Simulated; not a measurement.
# C2H9AlSe: results and run times by method

C2H9AlSe has 13 atoms, and is taken here as neutral and with spin multiplicity 1. A run at the r²SCAN-D4/def2-SVP level (123 basis functions) needed 3.6 s, on 2 threads of an Arm Neoverse V1. Every run below took under ten seconds.

Neighbour distances include: Al–Se 2.66 Å, C–Se 1.97 Å, Al–C 2.03 Å, C–C 1.53 Å. No bond of normal length joins C2H7AlSe, H and H, which come within 0.82 Å. Single points, computed with an electronic-structure code. Each run used 2 threads of an Arm Neoverse V1.
- r²SCAN-D4 (def2-SVP, 123 functions; no search from other starts): 3.6 s; energy −2725.03859 hartree, HOMO–LUMO gap 5.14 eV
- HF (STO-3G, 46 functions): 0.26 s; energy −2692.55932 hartree

No cost ratio is given, since the runs differ in settings.

The r²SCAN-D4/def2-SVP run was launched with `dft run input.yaml --threads 2 --pin off --max-ram 5220MiB --events-out events.jsonl --progress --plain --runs-dir runs`.

Times are wall-clock times, each measured once on a host shared with other jobs, which makes it rough. The times of the program are those of a development build of December 2026. Unless noted, its times include a search for a lower state from other starts. The results hold for the settings shown, and need not be converged.
